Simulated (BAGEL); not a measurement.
# CH6PSi at 3 levels of theory: results, times and hardware

CH6PSi (SMILES [SiH3]C[PH-]) has 9 atoms, and is taken here with a charge of −1 and with spin multiplicity 1. A run at the B3LYP/def2-SVPD level (116 basis functions) needed 9.3 s in BAGEL, on 1 thread of an Arm Neoverse V2.

Neighbour distances include: C–P 1.87 Å, Si–C 1.88 Å, P–H 1.37 Å, Si–H 1.46 to 1.49 Å. Single points, computed with BAGEL 1.2.2. Settings: def2-SVPD (116 functions); density fitting with qzvpp-jkfit. Each one ran with 1 thread of an Arm Neoverse V2.

| Method | Energy (hartree) | HOMO–LUMO gap (eV) | Wall time |
| --- | --- | --- | --- |
| HF | −670.77236 | 6.87 | 1.4 s |
| B3LYP | −672.36775 | 2.90 | 9.3 s |
| PBE0 | −672.01807 | 3.31 | 8.4 s |

No ratio to HF is drawn for B3LYP or PBE0, because of a very short run. The highest filled level lies above zero in at least one run, where the extra charge is then held only by the finite basis.

The B3LYP run was launched with `BAGEL_NUM_THREADS=1 BAGEL dft.json > dft.out`.

Each time is the wall time of a single run on a host shared with other jobs, which makes it rough. The results hold for the settings shown, and need not be converged.
